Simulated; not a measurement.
# How long does r²SCAN take for C3H3GaMg?

C3H3GaMg has 8 atoms, and is taken here as neutral and with spin multiplicity 1. A run at the r²SCAN-D4/def2-SVP level (107 basis functions) took 2.5 s, on 2 threads of an Arm Neoverse V1. Every run below took under ten seconds.

Neighbour distances include: Ga–C 2.24 to 2.28 Å, Mg–C 2.09 to 2.33 Å, C–C 1.28 to 1.38 Å, Mg–H 1.65 Å. Single points, run with an electronic-structure code. Each run used 2 threads of an Arm Neoverse V1.

| Method | Basis | Energy (hartree) | Wall time | Notes |
| --- | --- | --- | --- | --- |
| r²SCAN-D4 | def2-SVP (107 functions) | −2240.44775 | 2.5 s | no search from other starts |
| HF | STO-3G (45 functions) | −2211.75506 | 0.91 s |  |

No cost ratio is given, since the runs differ in settings.

The r²SCAN-D4/def2-SVP run was launched with `dft run input.yaml --threads 2 --pin off --max-ram 4350MiB --events-out events.jsonl --progress --plain --runs-dir runs`.

Each time is the wall time of a single run on a shared host, where other jobs can slow it. The program was a development build of December 2026, and later builds may differ in speed. Unless noted, its times include a search for a lower state from other starts. The results hold for the settings shown, and need not be converged.
